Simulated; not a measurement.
The cost of calculations on AlH2Cl3

AlH2Cl3 (SMILES [Cl][Al]([Cl])[Cl].[H][H]) has 6 atoms, and is taken here as neutral and with spin multiplicity 1. A run at the CCSD(T)/def2-TZVPPD level (235 basis functions) needed 53 s, on 4 threads of an Arm Neoverse V2.

Neighbour distances: Al–Cl 2.08 Å, H–H 0.76 Å. No bond of normal length joins H2 and AlCl3, which come within 2.25 Å. Single points, computed with an electronic-structure code. Each run used 4 threads of an Arm Neoverse V2.

Method     Basis                        Energy (hartree)  Correlation energy (hartree)  HOMO–LUMO gap (eV)  Wall time  Notes
PBE-D4     def2-TZVPPD (235 functions)  −1623.77023       –                             –                   1.7 s
revPBE-D4  def2-TZVPPD (235 functions)  −1624.17631       –                             –                   1.8 s
B97M-V     def2-TZVPPD (235 functions)  −1624.05998       –                             –                   7.5 s
r²SCAN-D4  def2-TZVPPD (235 functions)  −1624.36060       –                             –                   3.4 s
HF         STO-3G (38 functions)        −1604.13565       –                             –                   0.10 s
HSE06-D4   def2-TZVPPD (235 functions)  −1623.87807       –                             –                   6.5 s
PBE0-D4    def2-TZVPPD (235 functions)  −1623.90770       –                             8.37                2.6 s
ωB97M-V    def2-TZVPPD (235 functions)  −1624.38767       –                             –                   7.0 s
B2PLYP     def2-TZVPPD (235 functions)  −1623.96925       –                             –                   4.1 s      20 frozen orbitals
MP2        def2-QZVPPD (379 functions)  −1622.60269       −0.73169                      –                   9.5 s      20 frozen orbitals
CCSD(T)    def2-TZVPPD (235 functions)  −1622.57853       −0.75228                      –                   53 s       20 frozen orbitals

With matching settings and hardware, ωB97M-V/def2-TZVPPD took about 4.1 times as long as PBE-D4/def2-TZVPPD, B2PLYP/def2-TZVPPD about 2.4 times and CCSD(T)/def2-TZVPPD about 31 times. No ratio to PBE-D4/def2-TZVPPD is drawn for HSE06-D4/def2-TZVPPD or MP2/def2-QZVPPD, because of different settings or possibly different loads on the hosts.

The CCSD(T)/def2-TZVPPD run was launched with:
    dft run in.yaml --threads 4 --pin off --events-out ev --progress --plain --max-ram 9574MiB

Times are wall-clock times, each measured once on a host shared with other jobs, which makes it rough. The program was a development build of December 2026, and later builds may differ in speed. Unless noted, its times include a search for a lower state from other starts. The results hold for the settings shown, and need not be converged.
